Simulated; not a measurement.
What PBE and CCSD(T) cost for PbCl4

PbCl4 has 5 atoms, and is taken here as neutral and with spin multiplicity 1. A run at the CCSD(T)/def2-TZVPP level (218 basis functions) finished in 2.7 min, on 4 threads of an Arm Neoverse V2, building on an earlier run.

Neighbour distances: Pb–Cl 2.50 to 2.89 Å, Cl–Cl 2.18 Å. Single points, computed with an electronic-structure code. Settings: no search from other starts; core potential; started from an earlier run. Hardware for each run: 4 threads of an Arm Neoverse V2.

Method     Basis                       Energy (hartree)  Correlation energy (hartree)  HOMO–LUMO gap (eV)  Dipole (D)  Wall time  Notes
BLYP-D4    def2-TZVP (198 functions)   −2033.81646       –                             2.47                –           2.1 s
PBE-D4     def2-TZVP (198 functions)   −2033.11917       –                             2.48                4.29        2.5 s      also forces
r²SCAN-D4  def2-TZVP (198 functions)   −2033.79045       –                             2.78                –           5.0 s
LC-ωPBE    def2-TZVP (198 functions)   −2033.31251       –                             8.96                –           3.2 s
PBE0-D4    def2-TZVP (198 functions)   −2033.21307       –                             4.47                –           4.0 s
ωB97M-V    def2-TZVP (198 functions)   −2033.64266       –                             8.48                –           10 s
MP2        def2-TZVP (198 functions)   −2031.09284       −1.15750                      –                   –           4.3 s      24 frozen orbitals
CCSD(T)    def2-TZVPP (218 functions)  −2031.18187       −1.24629                      –                   –           2.7 min    24 frozen orbitals

No ratio to PBE-D4/def2-TZVP is drawn for the higher levels, since the runs differ in settings.

The CCSD(T)/def2-TZVPP run was launched with:
    dft run in.yaml --threads 4 --pin off --events-out ev --progress --plain --max-ram 4787MiB

Each time is the wall time of a single run on a shared host, where other jobs can slow it. The times of the program are those of a development build of December 2026. The results hold for the settings shown, and need not be converged.
